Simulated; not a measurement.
# Sn31HO64 at 2 levels of theory: results, times and hardware

The system is a supercell of composition Sn31HO64 with a charge of −2 per cell. A run at the r²SCAN level (96 atoms, 1×1×1 k mesh) needed 7.3 s, on one NVIDIA H100 GPU and 4 threads of an AMD EPYC 7R13 (Zen 3). Every run below took under ten seconds.

Cell: 96 atoms, edges of 11.626, 11.626 and 13.654 Å, angles of 54°, 54° and 71.9°, 12.58 Å³ per atom. Single points with forces, run with an electronic-structure code. Settings: a 1×1×1 k mesh; spin-polarised; total moment held. Hardware for each run: one NVIDIA H100 GPU and 4 threads of an AMD EPYC 7R13 (Zen 3).

| Method | Basis | Gap (eV) | Largest force (eV/Å) | Net moment (μB) | Wall time | Notes |
| --- | --- | --- | --- | --- | --- | --- |
| PBE | PAW (an earlier set), 420 eV | 0.11 | 0.006 | 1.00 | 5.2 s | started from an earlier run |
| r²SCAN | PAW (an earlier set), 500 eV | 0.11 | 0.379 | 1.00 | 7.3 s |  |

No ratio is drawn from the two times, since the runs differ in settings.

Each time is the wall time of a single run on a shared host, where other jobs can slow it. Other jobs may have used the GPU too. The times of the program are those of a development build of December 2026. With spin, its times can include a search for a lower state. Gaps lie between the cell's highest filled and lowest empty level on the k mesh. The results hold for the settings shown, and need not be converged.
